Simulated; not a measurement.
# Timings for C4H10AlCl: PBE, CCSD(T) and more

C4H10AlCl has 16 atoms, and is taken here as neutral and with spin multiplicity 1. A run at the CCSD(T)/def2-TZVPP level needed 7.7 s, on one NVIDIA H100 GPU and 4 threads of an AMD EPYC 7R13 (Zen 3). Every run below took under a minute.

Neighbour distances: Al–Cl 2.13 Å, Al–C 1.96 Å, C–C 1.53 Å, C–H 1.10 to 1.11 Å. Single points, run with an electronic-structure code. Settings: def2-TZVPP. Hardware for each run: one NVIDIA H100 GPU and 4 threads of an AMD EPYC 7R13 (Zen 3).

| Method | Energy (hartree) | Dipole (D) | Wall time | Notes |
| --- | --- | --- | --- | --- |
| LDA | −857.17386 | 2.13 | 1.8 s | also forces |
| PBE-D4 | −860.69059 | 2.06 | 1.7 s | also forces |
| B97M-V | −861.06580 | 2.02 | 2.1 s | also forces |
| r²SCAN-D4 | −861.08160 | 2.09 | 1.8 s | also forces |
| B3LYP-D4 | −861.30550 | 2.08 | 1.5 s | also forces |
| PBE0-D4 | −860.78264 | 2.12 | 1.6 s | also forces |
| ωB97M-V | −861.10067 | 2.07 | 2.5 s | also forces |
| PBE-QIDH | −860.58149 | – | 2.1 s |  |
| MP2 | −859.84587 | – | 1.6 s |  |
| CCSD(T) | −859.95831 | – | 7.7 s |  |

No ratio to PBE-D4 is drawn for the higher levels, because of different settings or a GPU on a shared host.

Another geometry was used too. Neighbour distances: Al–Cl 2.12 Å, Al–C 1.95 Å, C–C 1.53 Å, C–H 1.09 to 1.10 Å. Single points, run with an electronic-structure code. Settings: def2-TZVPP. Each run used 4 threads of an Arm Neoverse V1.

| Method | Energy (hartree) | Correlation energy (hartree) | HOMO–LUMO gap (eV) | Wall time | Notes |
| --- | --- | --- | --- | --- | --- |
| BLYP-D4 | −861.16141 | – | 4.66 | 4.5 s |  |
| RPA@PBE | −860.46956 | −1.65441 | – | 13 s | 14 frozen orbitals |

On like hardware and at like settings, RPA@PBE took about 2.8 times as long as BLYP-D4.

The RPA@PBE run was launched with `dft run in.yaml --threads 4 --pin off --events-out ev --progress --plain --max-ram 11315MiB`.

Times are wall-clock times, each measured once on a host shared with other jobs, which makes it rough. Other jobs may have used the GPU too. The times of the program are those of a development build of December 2026. Unless noted, its times include a search for a lower state from other starts. The results hold for the settings shown, and need not be converged.
